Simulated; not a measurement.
# C3H6BNO: results and run times by method

C3H6BNO (SMILES CB(C)N=C=O) has 12 atoms, and is taken here as neutral and with spin multiplicity 3, which need not be its ground state. A run at the B2PLYP/6-31G level (66 basis functions) needed 3.8 s, on 4 threads of an Arm Neoverse V2.

Neighbour distances include: C–O 1.17 Å, C–N 1.19 Å, B–N 1.43 Å, B–C 1.56 to 1.57 Å. Single points, computed with an electronic-structure code. Settings: unrestricted. Hardware for each run: 4 threads of an Arm Neoverse V2.

| Method | Basis | Energy (hartree) | Wall time | Notes |
| --- | --- | --- | --- | --- |
| BLYP-D3(BJ) | 6-31G* (96 functions) | −272.55978 | 1.2 s |  |
| B2PLYP | 6-31G (66 functions) | −272.14851 | 3.8 s | 6 frozen orbitals; no search from other starts; also forces |

No cost ratio is given, since the runs differ in settings.

The B2PLYP/6-31G run was launched with `dft run in.yaml --threads 4 --pin off --events-out ev --progress --plain --max-ram 10444MiB`.

Times are wall-clock times, each measured once on a shared host, where other jobs can slow it. The times of the program are those of a development build of December 2026. Unless noted, its times include a search for a lower state from other starts. The results hold for the settings shown, and need not be converged.
